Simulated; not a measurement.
# What PBEsol and PBE0-DH cost for AlSi2H6OF3

AlSi2H6OF3 has 13 atoms, and is taken here with a charge of −1 and with spin multiplicity 2. A run at the PBE0-DH/def2-mTZVP level (165 basis functions) took 5.5 s, on 4 threads of an Arm Neoverse V2.

Neighbour distances: Al–F 1.65 to 1.66 Å, Si–O 1.71 to 1.72 Å, Al–O 1.90 Å, Si–H 1.47 to 1.49 Å. Single points, run with an electronic-structure code. Settings: unrestricted. Each run used 4 threads of an Arm Neoverse V2.
- PBEsol-D3(BJ) (def2-SVP, 140 functions; also forces): 3.4 s; energy −1196.00816 hartree
- PBE0-DH (def2-mTZVP, 165 functions; 19 frozen orbitals; no search from other starts): 5.5 s; energy −1199.41911 hartree

No cost ratio is given, since the runs differ in settings.

Another geometry was used too. Neighbour distances: Al–F 1.66 to 1.68 Å, Si–O 1.74 Å, Al–O 1.90 Å, Si–H 1.48 to 1.49 Å. Single point, run with an electronic-structure code. Settings: def2-SVPD (212 functions); unrestricted; no search from other starts. PBE0 took 6.6 s on 2 threads of an Intel Xeon 6975P-C (Granite Rapids). Result: energy −1198.84648 hartree.

The PBE0-DH/def2-mTZVP run was launched with `dft run in.yaml --threads 4 --pin off --events-out ev --progress --plain --max-ram 11315MiB`.

Times are wall-clock times, each measured once on a shared host, where other jobs can slow it. The program was a development build of December 2026, and later builds may differ in speed. Unless noted, its times include a search for a lower state from other starts. The results hold for the settings shown, and need not be converged.
